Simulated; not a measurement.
# What PBE and HSE06 cost for MgAg2SnSe4

The system is a crystal of composition MgAg2SnSe4. A run at the HSE06 level (8 atoms, 4×4×4 k mesh) finished in 1.7 min, on one NVIDIA H100 GPU and 2 threads of an AMD EPYC 7R13 (Zen 3). Every run below took under five minutes.

Cell: 8 atoms, space group I-4, edges of 7.302 Å, angles of 130.6°, 130.6° and 72.4°, 27.41 Å³ per atom. Single points with forces, stress and bands on a path, computed with an electronic-structure code. Settings: no spin polarisation.

| Method | Basis | k mesh | Gap (eV) | Pressure (GPa) | Largest force (eV/Å) | Wall time | Hardware | Notes |
| --- | --- | --- | --- | --- | --- | --- | --- | --- |
| PBE | PAW, 420 eV | 6×6×6 | 0.36 | 1.5 | 0.220 | 42 s | 2 threads, AMD EPYC 7R13 (Zen 3) |  |
| r²SCAN | PAW, 500 eV | 6×6×6 | 0.76 | 0.0 | 0.004 | 45 s | 2 threads, AMD EPYC 7R13 (Zen 3) |  |
| HSE06 | PAW, 420 eV | 4×4×4 | 1.30 | 0.2 | 0.147 | 1.7 min | 1 × NVIDIA H100 + 2 threads, AMD EPYC 7R13 (Zen 3) | also fields on a grid |
| PBE0 | PAW, 420 eV | 4×4×4 | 1.91 | 0.1 | 0.170 | 1.9 min | 1 × NVIDIA H100 + 2 threads, AMD EPYC 7R13 (Zen 3) | also fields on a grid |

No ratio to PBE is drawn for r²SCAN, HSE06 or PBE0, since the runs differ in hardware or settings.

Starting cell: 8 atoms, space group I-4, edges of 7.276 Å, angles of 131.2°, 131.2° and 71.5°, 26.70 Å³ per atom. Relaxation of cell and atoms, computed with an electronic-structure code. Further output: fields on a grid. Settings: plane waves to 500 eV with PAW; a 6×6×6 k mesh; no spin polarisation. r²SCAN+rVV10 took 1.7 min on 4 threads of an Intel Xeon 6975P-C (Granite Rapids). Result: relaxed volume 26.96 Å³/atom, gap 0.73 eV.

The r²SCAN+rVV10 run was launched with `dft run input.yaml --threads 4 --pin off --max-ram 4608MiB --backend cpu --events-out ev --progress --plain --runs-dir out`.

Times are wall-clock times, each measured once on a host shared with other jobs, which makes it rough. Other jobs may have used the GPU too. The program was a development build of December 2026, and later builds may differ in speed. Gaps are read on the k mesh, which can miss the band edges. Results belong to these settings; their convergence is not shown here.
